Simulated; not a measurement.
# What PBE and r²SCAN cost for ClF

The system is a crystal of composition ClF. A run at the r²SCAN level (4 atoms, 6×6×4 k mesh) finished in 11 s, on 1 thread of an Arm Neoverse V2.

Cell: 4 atoms, space group C2/c, edges of 3.551, 3.551 and 6.278 Å, angles of 97.7°, 97.7° and 72.3°, 18.59 Å³ per atom. Single points with forces and stress, run with an electronic-structure code. Settings: a 6×6×4 k mesh; no spin polarisation.
- PBE (plane waves to 420 eV with PAW): 1.7 s on 1 thread of an Intel Xeon 6975P-C (Granite Rapids); no gap, pressure −1.6 GPa, largest force 0.074 eV/Å
- r²SCAN (plane waves to 500 eV with PAW): 11 s on 1 thread of an Arm Neoverse V2; no gap, pressure −3.6 GPa, largest force 0.049 eV/Å

No cost ratio is given, since the runs differ in hardware and settings.

The r²SCAN run was launched with `dft run input.yaml --threads 1 --pin off --max-ram 3072MiB --backend cpu --events-out ev --progress --plain --runs-dir out`.

Times are wall-clock times, each measured once on a shared host, where other jobs can slow it. The times of the program are those of a development build of December 2026. Results belong to these settings; their convergence is not shown here.
